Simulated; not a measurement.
# Timings for CrC64: r²SCAN and HSE06

The system is a supercell of composition CrC64 with a charge of +2 per cell. A run at the HSE06 level (65 atoms, 1×1×1 shifted k mesh) took 51 s, on 7 threads of an Arm Neoverse V2. Every run below took under a minute.

Cell: 65 atoms, edges of 7.108 Å, angles of 90°, 5.52 Å³ per atom. Single points with forces, populations and analysis of states, computed with an electronic-structure code. Settings: a 1×1×1 shifted k mesh; no spin polarisation; symmetry off. Each one ran with 7 threads of an Arm Neoverse V2.
- r²SCAN (plane waves to 500 eV with PAW): 12 s; gap 1.87 eV, largest force 0.250 eV/Å
- HSE06 (plane waves to 420 eV with PAW): 51 s; largest force 0.565 eV/Å

No cost ratio is given, since the runs differ in settings. At one k point in this cell, the results of HSE06 may be off.

The HSE06 run was launched with `dft run in.yaml --threads 7 --pin off --max-ram 13300MiB --runs-dir r --events-out ev --progress --plain`.

Each time is the wall time of a single run on a host shared with other jobs, which makes it rough. The program was a development build of December 2026, and later builds may differ in speed. Gaps lie between the cell's highest filled and lowest empty level on the k mesh. The 1×1×1 mesh is coarse, and a denser one would cost more. The results hold for the settings shown, and need not be converged.
